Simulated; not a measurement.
# What PBEsol and HSE06 cost for Mg4Ga7AlO16

The system is a periodic cell of composition Mg4Ga7AlO16. A run at the HSE06 level (56 atoms, 1×1×1 shifted k mesh) took 32 s, on one NVIDIA H100 GPU and 2 threads of an AMD EPYC 7R13 (Zen 3). Every run below took under a minute.

Cell: 56 atoms, space group Cmm2, edges of 8.329 Å, angles of 90°, 10.32 Å³ per atom. Single point with forces, populations, fields on a grid and analysis of states, computed with an electronic-structure code. Settings: plane waves to 420 eV with PAW; a 1×1×1 shifted k mesh; no spin polarisation; symmetry off. HSE06 took 32 s on one NVIDIA H100 GPU and 2 threads of an AMD EPYC 7R13 (Zen 3). Result: gap 6.36 eV, largest force 0.132 eV/Å.

Starting cell: 56 atoms, space group P1, edges of 8.329 Å, angles of 90°, 10.32 Å³ per atom. Relaxation of the atoms and part of the cell, run with an electronic-structure code. Further output: populations. Settings: plane waves to 420 eV with PAW; a 1×1×1 shifted k mesh; no spin polarisation; symmetry off. PBEsol took 7.9 s on one NVIDIA H100 GPU and 2 threads of an AMD EPYC 7R13 (Zen 3). Result: relaxed volume 10.32 Å³/atom, gap 4.55 eV.

The HSE06 run was launched with `dft run in.yaml --threads 2 --pin off --max-ram 30400MiB --runs-dir r --events-out ev --progress --plain --backend cuda --devices 0, --max-vram 18GiB`.

Times are wall-clock times, each measured once on a host shared with other jobs, which makes it rough. Other jobs may have used the GPU too. The times of the program are those of a development build of December 2026. Gaps are read on the k mesh, which can miss the band edges. The 1×1×1 mesh is coarse, and a denser one would cost more. Results belong to these settings; their convergence is not shown here.
